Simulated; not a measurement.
# The cost of calculations on C3H8OSeSi

C3H8OSeSi (SMILES O[SiH]([SeH])C1CC1) has 14 atoms, and is taken here as neutral and with spin multiplicity 1. A run at the CCSD(T)/def2-SVP level (146 basis functions) needed 50 s, on 2 threads of an Intel Xeon at 2.7 GHz. Every run below took under a minute.

Neighbour distances include: Si–Se 2.31 Å, Si–O 1.68 Å, Si–C 1.86 Å, C–C 1.50 to 1.52 Å. Single points, computed with an electronic-structure code. Each one ran with 2 threads of an Intel Xeon at 2.7 GHz.

| Method | Basis | Energy (hartree) | Correlation energy (hartree) | Wall time | Notes |
| --- | --- | --- | --- | --- | --- |
| MP2 | def2-TZVPP (326 functions) | −2883.18894 | −1.14600 | 22 s | 18 frozen orbitals |
| CCSD(T) | def2-SVP (146 functions) | −2882.43524 | −1.02008 | 50 s | 18 frozen orbitals |

No ratio is drawn from the two times, since the runs differ in settings.

Another geometry was used too. Neighbour distances include: Si–Se 2.31 Å, Si–O 1.62 Å, Si–C 1.88 Å, C–C 1.49 to 1.50 Å. Single point, run with an electronic-structure code. Settings: def2-SVP (146 functions); no search from other starts. r²SCAN-D4 took 2.4 s on 2 threads of an Intel Xeon at 2.7 GHz. Result: energy −2884.78169 hartree.

The CCSD(T)/def2-SVP run was launched with `dft run input.yaml --threads 2 --pin off --max-ram 5220MiB --events-out events.jsonl --progress --plain --runs-dir runs`.

Times are wall-clock times, each measured once on a shared host, where other jobs can slow it. The times of the program are those of a development build of December 2026. Unless noted, its times include a search for a lower state from other starts. Results belong to these settings; their convergence is not shown here.
